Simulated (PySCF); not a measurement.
The cost of calculations on C8H7FO2

C8H7FO2 (SMILES COc1ccc(C(=O)F)cc1) has 18 atoms, and is taken here as neutral and with spin multiplicity 1. An NMR calculation at the B3LYP/pcSseg-2 level (494 basis functions) finished in 1.9 min in PySCF, on 1 thread of an Intel Xeon 6975P-C (Granite Rapids). Every run below took under five minutes.

Neighbour distances: C–F 1.34 Å, C–O 1.19 to 1.40 Å, C–C 1.38 to 1.47 Å, C–H 1.09 to 1.10 Å. NMR calculations, computed with PySCF 2.14.0 (with in-house routines). Settings: density fitting.

Method  Basis                     Mean C shielding (ppm)  Mean H shielding (ppm)  HOMO–LUMO gap (eV)  Wall time  Hardware                                       Notes
B3LYP   pcSseg-2 (494 functions)  46.7                    25.37                   5.12                1.9 min    1 thread, Intel Xeon 6975P-C (Granite Rapids)
PBE0    pcSseg-1 (222 functions)  55.9                    25.16                   5.43                57 s       1 thread, Arm Neoverse V2                      continuum solvent, chloroform

No cost ratio is given, since the runs differ in hardware and settings.

Times are wall-clock times, each measured once on a host shared with other jobs, which makes it rough. The results hold for the settings shown, and need not be converged.
